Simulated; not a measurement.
# CHAlP at 11 levels of theory: results, times and hardware

CHAlP has 4 atoms, and is taken here as neutral and with spin multiplicity 4, which need not be its ground state. A run at the CCSDT(Q)/cc-pVDZ level (55 basis functions) took 45 s, on 1 thread of an AMD EPYC 9R45 (Zen 5). Every run below took under a minute.

Neighbour distances: C–P 1.63 Å, Al–C 1.97 Å, P–H 1.44 Å. Single points, run with an electronic-structure code. Settings: cc-pVDZ (55 functions); unrestricted. Each one ran with 1 thread of an AMD EPYC 9R45 (Zen 5).

| Method | Energy (hartree) | Correlation energy (hartree) | Dipole (D) | Wall time | Notes |
| --- | --- | --- | --- | --- | --- |
| LDA | −619.62868 | – | – | 1.5 s |  |
| PBE | −621.97049 | – | – | 3.6 s |  |
| r²SCAN | −622.24030 | – | 2.30 | 3.1 s | also forces |
| HF | −620.95957 | – | – | 2.0 s |  |
| B3LYP | −622.34358 | – | – | 1.3 s |  |
| PBE0 | −622.01732 | – | 2.30 | 1.5 s | also forces |
| ωB97X-V | −622.17950 | – | – | 4.9 s |  |
| B2PLYP | −622.01151 | – | – | 3.9 s | 11 frozen orbitals |
| RPA@PBE | −621.39682 | −0.48376 | – | 5.5 s | 11 frozen orbitals |
| CCSD(T) | −621.25958 | −0.30049 | – | 12 s | 11 frozen orbitals; also forces |
| CCSDT(Q) | −621.26389 | −0.30479 | – | 45 s | 11 frozen orbitals |

No ratio to PBE is drawn for the higher levels, because of different settings or searches for a lower state. ⟨S²⟩ of the unrestricted determinant reaches 4.06, against 3.75 for a pure spin state. CCSDT(Q) lies 4.31 millihartree below CCSD(T). The T1 diagnostic reaches 0.065, so coupled cluster is less dependable here than usual.

The CCSDT(Q) run was launched with `dft run in.yaml --threads 1 --pin off --events-out ev --progress --plain --max-ram 2393MiB`.

Each time is the wall time of a single run on a host shared with other jobs, which makes it rough. The times of the program are those of a development build of December 2026. Unless noted, its times include a search for a lower state from other starts. Results belong to these settings; their convergence is not shown here.
